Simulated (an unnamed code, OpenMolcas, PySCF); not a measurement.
C7H14 at 12 levels of theory: results, times and hardware

C7H14 (SMILES C=CCC(C)(C)C) has 21 atoms, and is taken here as neutral and with spin multiplicity 1. A run at the CCSD(T)/def2-TZVPP level (413 basis functions) finished in 37 s in the unnamed code, on one NVIDIA H100 GPU and 2 threads of an AMD EPYC 7R13 (Zen 3).

Neighbour distances: C–C 1.33 to 1.54 Å, C–H 1.08 to 1.10 Å. Single points, run with the unnamed code. Settings: def2-TZVPP (413 functions). Each one ran with one NVIDIA H100 GPU and 2 threads of an AMD EPYC 7R13 (Zen 3).

Method        Energy (hartree)  Correlation energy (hartree)  HOMO–LUMO gap (eV)  Dipole (D)  Wall time  Notes
LDA           −272.63824        –                             5.43                –           2.9 s
BLYP-D4       −275.12853        –                             5.48                –           2.9 s
B97M-V        −275.27435        –                             5.99                –           4.7 s
r²SCAN-D4     −275.08866        –                             5.93                0.37        3.9 s      also forces
CAM-B3LYP-D4  −275.10966        –                             10.11               –           2.9 s
HSE06-D4      −274.91037        –                             6.86                –           2.8 s
PBE0-D4       −274.92932        –                             7.65                –           2.4 s
B2PLYP        −274.99190        –                             –                   –           5.5 s      7 frozen orbitals
CCSD(T)       −274.65102        −1.33977                      –                   –           37 s       7 frozen orbitals

No ratio to LDA is drawn for the higher levels, because of different settings or a GPU on a shared host.

Another geometry was used too. Neighbour distances: C–C 1.32 to 1.54 Å, C–H 1.08 to 1.09 Å. Single point with forces, computed with OpenMolcas 26.06. Settings: ANO-RCC-VDZ (91 functions); DKH2; MP2 (7 frozen orbitals). Result: energy −273.88802 hartree, correlation energy −0.64106 hartree.

Neighbour distances: C–C 1.32 to 1.54 Å, C–H 1.08 to 1.09 Å. TDDFT calculations with polarisability, computed with PySCF 2.14.0 (with in-house routines). Settings: density fitting. Each run used 1 thread of an Arm Neoverse V1.

Method  Basis                      Lowest singlet excitation (eV)  HOMO–LUMO gap (eV)  Notes
KT3     pcSseg-1 (189 functions)   6.74                            5.69                1 singlet and 2 triplets; also fields on a grid
PBE0    def2-SVPD (252 functions)  7.08                            7.70                6 singlets and 2 triplets

The CCSD(T)/def2-TZVPP run was launched with:
    dft run in.yaml --threads 2 --pin off --events-out ev --progress --plain --max-ram 32768MiB --backend cuda --devices 0, --max-vram 18GiB

Each time is the wall time of a single run on a host shared with other jobs, which makes it rough. Other jobs may have used the GPU too. The times of the unnamed code are those of a development build of December 2026. Unless noted, its times include a search for a lower state from other starts. The results hold for the settings shown, and need not be converged.
